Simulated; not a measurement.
# How long does CCSD(T) take for C7H5BrO2?

C7H5BrO2 (SMILES O=C(O)c1cccc(Br)c1) has 15 atoms, and is taken here as neutral and with spin multiplicity 1. A run at the CCSD(T)/def2-TZVPP level (397 basis functions) finished in 28 s, on one NVIDIA H100 GPU and 5 threads of an AMD EPYC 7R13 (Zen 3). Every run below took under a minute.

Neighbour distances include: C–Br 1.89 Å, C–O 1.20 to 1.34 Å, C–C 1.38 to 1.48 Å, O–H 0.97 Å. Single points, computed with an electronic-structure code. Each run used one NVIDIA H100 GPU and 5 threads of an AMD EPYC 7R13 (Zen 3).

| Method | Basis | Energy (hartree) | Correlation energy (hartree) | HOMO–LUMO gap (eV) | Dipole (D) | Wall time | Notes |
| --- | --- | --- | --- | --- | --- | --- | --- |
| BLYP-D4 | def2-TZVPP (397 functions) | −2994.48693 | – | 3.67 | – | 7.5 s |  |
| revPBE-D4 | def2-TZVPP (397 functions) | −2994.26354 | – | 3.73 | – | 6.5 s |  |
| B97M-V | def2-TZVPP (397 functions) | −2994.06205 | – | 4.13 | – | 9.0 s |  |
| r²SCAN-D4 | def2-TZVPP (397 functions) | −2994.31521 | – | 4.02 | 2.87 | 11 s | also forces |
| HSE06-D4 | def2-TZVPP (397 functions) | −2993.76987 | – | 4.82 | – | 7.5 s |  |
| LC-ωPBE | def2-TZVPP (397 functions) | −2993.89561 | – | 10.15 | – | 9.5 s |  |
| PBE0-D4 | def2-TZVPP (397 functions) | −2993.78755 | – | 5.58 | – | 6.5 s |  |
| B2PLYP | def2-TZVPP (397 functions) | −2993.83820 | – | – | – | 9.5 s | 18 frozen orbitals |
| MP2 | def2-QZVPP (752 functions) | −2992.63390 | −2.24968 | – | – | 19 s | 18 frozen orbitals |
| RPA@PBE | def2-TZVPP (397 functions) | −2992.99975 | −2.78743 | – | – | 18 s | 18 frozen orbitals |
| CCSD(T) | def2-TZVPP (397 functions) | −2992.24766 | −1.92995 | – | – | 28 s | 18 frozen orbitals |

No ratio to BLYP-D4/def2-TZVPP is drawn for the higher levels, because of different settings or a GPU on a shared host. A busy host probably lengthened several of these runs.

The CCSD(T)/def2-TZVPP run was launched with `dft run in.yaml --threads 5 --pin off --events-out ev --progress --plain --max-ram 66560MiB --backend cuda --devices 0, --max-vram 37GiB`.

Each time is the wall time of a single run on a shared host, where other jobs can slow it. Other jobs may have used the GPU too. The program was a development build of December 2026, and later builds may differ in speed. Unless noted, its times include a search for a lower state from other starts. The results hold for the settings shown, and need not be converged.
